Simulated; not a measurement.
# Timings for CH2F2GaSi: HF and r²SCAN

CH2F2GaSi (SMILES F[Si][CH2][Ga+][F]) has 7 atoms, and is taken here with a charge of +1 and with spin multiplicity 1. A run at the r²SCAN-D4/def2-SVP level (102 basis functions) needed 2.0 s, on 2 threads of an Intel Xeon Platinum 8375C (Ice Lake). Every run below took under ten seconds.

Neighbour distances include: Ga–F 1.73 Å, Ga–C 2.11 Å, Si–F 1.65 Å, Si–C 1.95 Å. Single points, computed with an electronic-structure code. Each one ran with 2 threads of an Intel Xeon Platinum 8375C (Ice Lake).

| Method | Basis | Energy (hartree) | HOMO–LUMO gap (eV) | Wall time | Notes |
| --- | --- | --- | --- | --- | --- |
| r²SCAN-D4 | def2-SVP (102 functions) | −2452.44123 | 2.92 | 2.0 s | no search from other starts |
| HF | STO-3G (44 functions) | −2420.96787 | – | 0.38 s |  |

No cost ratio is given, since the runs differ in settings.

The r²SCAN-D4/def2-SVP run was launched with `dft run input.yaml --threads 2 --pin off --max-ram 4350MiB --events-out events.jsonl --progress --plain --runs-dir runs`.

Times are wall-clock times, each measured once on a host shared with other jobs, which makes it rough. The program was a development build of December 2026, and later builds may differ in speed. Unless noted, its times include a search for a lower state from other starts. Results belong to these settings; their convergence is not shown here.
